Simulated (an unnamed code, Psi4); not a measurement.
# CH6AlFSi: results and run times by method

CH6AlFSi has 10 atoms, and is taken here with a charge of −1 and with spin multiplicity 2. A run at the B2PLYP/def2-mTZVPP level (122 basis functions) needed 15 s in the unnamed code, on 2 threads of an Arm Neoverse V1.

Neighbour distances include: Al–Si 2.45 Å, Al–F 1.66 Å, Si–C 1.88 Å, Si–H 1.49 Å. Single points, computed with the unnamed code. Settings: unrestricted. Each one ran with 2 threads of an Arm Neoverse V1.
- wPBEh (def2-TZVP, 172 functions): 7.5 s; energy −673.29126 hartree
- B2PLYP (def2-mTZVPP, 122 functions; 12 frozen orbitals; density fitting): 15 s; energy −673.24289 hartree

No ratio is drawn from the two times, since the runs differ in settings.

Another geometry was used too. Neighbour distances include: Al–Si 2.45 Å, Al–F 1.69 Å, Si–C 1.89 Å, Si–H 1.50 Å. Single point, computed with Psi4 1.11. Settings: def2-SVPD (139 functions); unrestricted; density fitting. PBE0 result: energy −672.90754 hartree.

The highest filled level lies above zero in at least one run, where the extra charge is then held only by the finite basis.

The B2PLYP/def2-mTZVPP run was launched with `dft run in.yaml --threads 2 --pin off --events-out ev --progress --plain --max-ram 4352MiB`.

Times are wall-clock times, each measured once on a shared host, where other jobs can slow it. The unnamed code was a development build of December 2026, and later builds may differ in speed. Unless noted, its times include a search for a lower state from other starts. The results hold for the settings shown, and need not be converged.
